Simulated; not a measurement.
# Timings for C2H8B2: HF and B3LYP

C2H8B2 has 12 atoms, and is taken here with a charge of +1 and with spin multiplicity 2. A run at the B3LYP/6-31G* level (76 basis functions) needed 13 s, on 1 thread of an AMD EPYC 9R14 (Zen 4). Every run below took under a minute.

Neighbour distances: C–C 1.52 Å, B–C 1.55 Å, C–H 1.09 to 1.11 Å, B–H 1.20 Å. Single points, computed with an electronic-structure code. Settings: unrestricted. Hardware for each run: 1 thread of an AMD EPYC 9R14 (Zen 4).

| Method | Basis | Energy (hartree) | Wall time |
| --- | --- | --- | --- |
| HF | 3-21G (52 functions) | −128.61189 | 1.3 s |
| B3LYP | 6-31G* (76 functions) | −130.30253 | 13 s |

No cost ratio is given, since the runs differ in settings.

The B3LYP/6-31G* run was launched with `dft run job.yaml --threads 1 --pin off --max-ram 2610MiB --events-out events.jsonl --progress --plain --runs-dir runs`.

Times are wall-clock times, each measured once on a shared host, where other jobs can slow it. The times of the program are those of a development build of December 2026. Unless noted, its times include a search for a lower state from other starts. The results hold for the settings shown, and need not be converged.
